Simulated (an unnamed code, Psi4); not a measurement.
Timings for CH5BO3: PBE, CCSD(T) and more

CH5BO3 (SMILES COB(O)O) has 10 atoms, and is taken here as neutral and with spin multiplicity 1. A run at the CCSD(T)/def2-TZVPP level (225 basis functions) finished in 78 s in the unnamed code, on 4 threads of an Arm Neoverse V2.

Neighbour distances: C–O 1.41 Å, B–O 1.36 to 1.37 Å, O–H 0.96 Å, C–H 1.09 Å. Single points, run with the unnamed code. Each one ran with 4 threads of an Arm Neoverse V2.

Method     Basis                       Energy (hartree)  Correlation energy (hartree)  HOMO–LUMO gap (eV)  Dipole (D)  Wall time  Notes
BLYP-D4    def2-TZVPP (225 functions)  −291.86053        –                             6.58                –           1.4 s
revPBE-D4  def2-TZVPP (225 functions)  −291.83650        –                             6.73                –           1.2 s
B97M-V     def2-TZVPP (225 functions)  −291.86095        –                             7.40                –           5.5 s
r²SCAN-D4  def2-TZVPP (225 functions)  −291.76900        –                             7.78                0.25        2.7 s      also forces
HSE06-D4   def2-TZVPP (225 functions)  −291.58404        –                             8.40                –           1.7 s
PBE0-D4    def2-TZVPP (225 functions)  −291.59843        –                             9.17                –           1.5 s
ωB97X-V    def2-TZVPP (225 functions)  −291.82365        –                             13.50               –           4.3 s
PBE-QIDH   def2-TZVPP (225 functions)  −291.55787        –                             –                   –           2.9 s      5 frozen orbitals
MP2        def2-QZVPP (435 functions)  −291.41750        −1.05817                      –                   –           12 s       5 frozen orbitals
RPA@PBE    def2-TZVPP (225 functions)  −291.82236        −1.53145                      –                   –           3.1 s      5 frozen orbitals
CCSD(T)    def2-TZVPP (225 functions)  −291.38498        −1.03971                      –                   –           78 s       5 frozen orbitals

At the same numerical settings on the same kind of machine, PBE-QIDH/def2-TZVPP took about 2.1 times as long as BLYP-D4/def2-TZVPP, RPA@PBE/def2-TZVPP about 2.3 times and CCSD(T)/def2-TZVPP about 57 times. No ratio to BLYP-D4/def2-TZVPP is drawn for r²SCAN-D4/def2-TZVPP or MP2/def2-QZVPP, since the runs differ in settings.

Another geometry was used too. Neighbour distances: C–O 1.41 Å, B–O 1.36 to 1.37 Å, O–H 0.96 Å, C–H 1.09 to 1.10 Å. Single points, computed with Psi4 1.11. Settings: density fitting. Hardware for each run: 2 threads of an Intel Xeon 6975P-C (Granite Rapids).

Method     Basis                       Energy (hartree)  Correlation energy (hartree)  HOMO–LUMO gap (eV)  Dipole (D)  Notes
PBE-D4     def2-TZVPP (225 functions)  −291.58132        –                             6.70                2.99
r²SCAN-D4  def2-TZVPP (225 functions)  −291.76389        –                             7.76                3.07
ωB97M-V    def2-TZVPP (225 functions)  −291.81592        –                             13.01               3.15
MP2        def2-QZVPP (435 functions)  −291.41149        −1.05888                      –                   –           5 frozen orbitals; density fitting for correlation
CCSD(T)    def2-TZVPP (225 functions)  −291.38005        −1.04157                      –                   –           5 frozen orbitals; density fitting for correlation

No ratio to PBE-D4/def2-TZVPP is drawn for the higher levels, since the runs differ in settings.

The CCSD(T)/def2-TZVPP (unnamed code) run was launched with:
    dft run in.yaml --threads 4 --pin off --events-out ev --progress --plain --max-ram 10444MiB

Times are wall-clock times, each measured once on a host shared with other jobs, which makes it rough. The unnamed code was a development build of December 2026, and later builds may differ in speed. Unless noted, its times include a search for a lower state from other starts. Results belong to these settings; their convergence is not shown here.
